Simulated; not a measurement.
# The cost of calculations on Si4O8

Si4O8 has 12 atoms, and is taken here with a charge of −1 and with spin multiplicity 2. A run at the B3LYP-D4/def2-TZVP level (396 basis functions) took 31 s, on 4 threads of an Arm Neoverse V1, building on an earlier run. Every run below took under a minute.

Neighbour distances: Si–Si 2.39 Å, Si–O 1.53 to 1.71 Å. Single points, computed with an electronic-structure code. Settings: def2-TZVP (396 functions); unrestricted; no search from other starts. Hardware for each run: 4 threads of an Arm Neoverse V1.

| Method | Energy (hartree) | Wall time | Notes |
| --- | --- | --- | --- |
| PBE-D4 | −1759.48059 | 15 s | started from an earlier run |
| B3LYP-D4 | −1760.74272 | 31 s | started from an earlier run |
| PBE0-D4 | −1759.53288 | 34 s |  |

No ratio to PBE-D4 is drawn for B3LYP-D4 or PBE0-D4, because of different settings or a start from an earlier run.

The B3LYP-D4 run was launched with `dft run in.yaml --threads 4 --pin off --events-out ev --progress --plain --max-ram 6963MiB`.

Each time is the wall time of a single run on a shared host, where other jobs can slow it. The program was a development build of December 2026, and later builds may differ in speed. Results belong to these settings; their convergence is not shown here.
